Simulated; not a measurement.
# Timings for Ag3Cu5O4: PBEsol and HSE06

The system is a periodic cell of composition Ag3Cu5O4. A run at the HSE06 level (48 atoms, 1×1×1 shifted k mesh) needed 60 s, on one NVIDIA H100 GPU and 2 threads of an AMD EPYC 7R13 (Zen 3).

Cell: 48 atoms, space group P1, edges of 8.806 Å, angles of 90°, 14.23 Å³ per atom. Single point with forces, populations and analysis of states, computed with an electronic-structure code. Settings: plane waves to 420 eV with PAW; a 1×1×1 shifted k mesh; no spin polarisation; symmetry off. HSE06 took 60 s on one NVIDIA H100 GPU and 2 threads of an AMD EPYC 7R13 (Zen 3). Result: gap 2.23 eV, largest force 0.175 eV/Å.

At one k point in this cell, the results of HSE06 may be off.

Starting cell: 48 atoms, space group P1, edges of 8.813 Å, angles of 90°, 14.26 Å³ per atom. Relaxation of the atoms and part of the cell, run with an electronic-structure code. Further output: populations. Settings: plane waves to 420 eV with PAW; a 1×1×1 shifted k mesh; no spin polarisation; symmetry off. PBEsol took 53 s on one NVIDIA H100 GPU and 2 threads of an AMD EPYC 7R13 (Zen 3). Result: relaxed volume 14.23 Å³/atom, gap 0.82 eV.

The HSE06 run was launched with `dft run in.yaml --threads 2 --pin off --max-ram 19000MiB --runs-dir r --events-out ev --progress --plain --backend cuda --devices 0, --max-vram 18GiB`.

Each time is the wall time of a single run on a shared host, where other jobs can slow it. Other jobs may have used the GPU too. The program was a development build of December 2026, and later builds may differ in speed. Gaps are read on the k mesh, which can miss the band edges. The 1×1×1 mesh is coarse, and a denser one would cost more. Results belong to these settings; their convergence is not shown here.
